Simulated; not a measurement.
# Ga4As4H14 at 3 levels of theory: results, times and hardware

Ga4As4H14 has 22 atoms, and is taken here with a charge of −1 and with spin multiplicity 2. A run at the PBE0-D4/def2-TZVP level (468 basis functions) needed 27 s, on one NVIDIA H100 GPU and 2 threads of an AMD EPYC 7R13 (Zen 3). Every run below took under a minute.

Neighbour distances: Ga–As 2.49 to 2.58 Å, As–H 1.53 Å, Ga–H 1.57 to 1.58 Å. Single points, run with an electronic-structure code. Settings: def2-TZVP (468 functions); unrestricted; no search from other starts; density fitting. Each run used one NVIDIA H100 GPU and 2 threads of an AMD EPYC 7R13 (Zen 3).
- PBE-D4 (started from an earlier run): 11 s; energy −16648.95684 hartree
- PBE0-D4: 27 s; energy −16649.38649 hartree
- r²SCAN0-D4 (started from an earlier run): 19 s; energy −16651.23874 hartree

No ratio to PBE-D4 is drawn for PBE0-D4 or r²SCAN0-D4, because of different settings or a start from an earlier run. The highest filled level lies above zero in at least one run, where the extra charge is then held only by the finite basis.

The PBE0-D4 run was launched with `dft run in.yaml --threads 2 --pin off --events-out ev --progress --plain --max-ram 32768MiB --backend cuda --devices 0, --max-vram 18GiB`.

Times are wall-clock times, each measured once on a shared host, where other jobs can slow it. Other jobs may have used the GPU too. The times of the program are those of a development build of December 2026. Results belong to these settings; their convergence is not shown here.
